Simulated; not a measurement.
SbHOF2: results and run times by method

SbHOF2 (SMILES [OH][Sb]([F])[F]) has 5 atoms, and is taken here as neutral and with spin multiplicity 1. A run at the CCSD(T)/def2-TZVPP level (157 basis functions) took 70 s, on 2 threads of an Arm Neoverse V1. Every run below took under five minutes.

Neighbour distances: Sb–F 1.90 Å, Sb–O 1.92 Å, O–H 0.96 Å. Single points, run with an electronic-structure code. Settings: core potential. Hardware for each run: 2 threads of an Arm Neoverse V1.

Method        Basis                       Energy (hartree)  Correlation energy (hartree)  HOMO–LUMO gap (eV)  Dipole (D)  Wall time  Notes
LDA           def2-TZVPP (157 functions)  −513.82654        –                             5.87                –           1.1 s
revPBE-D4     def2-TZVPP (157 functions)  −515.95364        –                             5.91                –           1.6 s
B97M-V        def2-TZVPP (157 functions)  −515.89615        –                             6.34                –           7.0 s
r²SCAN-D4     def2-TZVPP (157 functions)  −515.96958        –                             6.45                1.94        4.0 s      also forces
HF            def2-TZVP (149 functions)   −513.79584        –                             –                   2.25        1.8 s      also forces
CAM-B3LYP-D4  def2-TZVPP (157 functions)  −515.91877        –                             10.33               –           2.6 s
HSE06-D4      def2-TZVPP (157 functions)  −515.71261        –                             7.23                –           2.5 s
PBE0-D4       def2-TZVPP (157 functions)  −515.72572        –                             8.00                –           2.3 s
PBE-QIDH      def2-TZVPP (157 functions)  −515.48869        –                             –                   –           4.4 s      7 frozen orbitals
MP2           def2-QZVPP (283 functions)  −515.21513        −1.39809                      –                   –           10 s       7 frozen orbitals
RPA@PBE       def2-TZVPP (157 functions)  −515.29946        −1.56990                      –                   –           4.7 s      7 frozen orbitals
CCSD(T)       def2-TZVPP (157 functions)  −514.90580        −1.10837                      –                   –           70 s       7 frozen orbitals

With matching settings and hardware, PBE-QIDH/def2-TZVPP took about 4.2 times as long as LDA/def2-TZVPP, RPA@PBE/def2-TZVPP about 4.4 times and CCSD(T)/def2-TZVPP about 66 times. No ratio to LDA/def2-TZVPP is drawn for r²SCAN-D4/def2-TZVPP or MP2/def2-QZVPP, since the runs differ in settings.

The CCSD(T)/def2-TZVPP run was launched with:
    dft run in.yaml --threads 2 --pin off --events-out ev --progress --plain --max-ram 4352MiB

Each time is the wall time of a single run on a host shared with other jobs, which makes it rough. The program was a development build of December 2026, and later builds may differ in speed. Unless noted, its times include a search for a lower state from other starts. The results hold for the settings shown, and need not be converged.
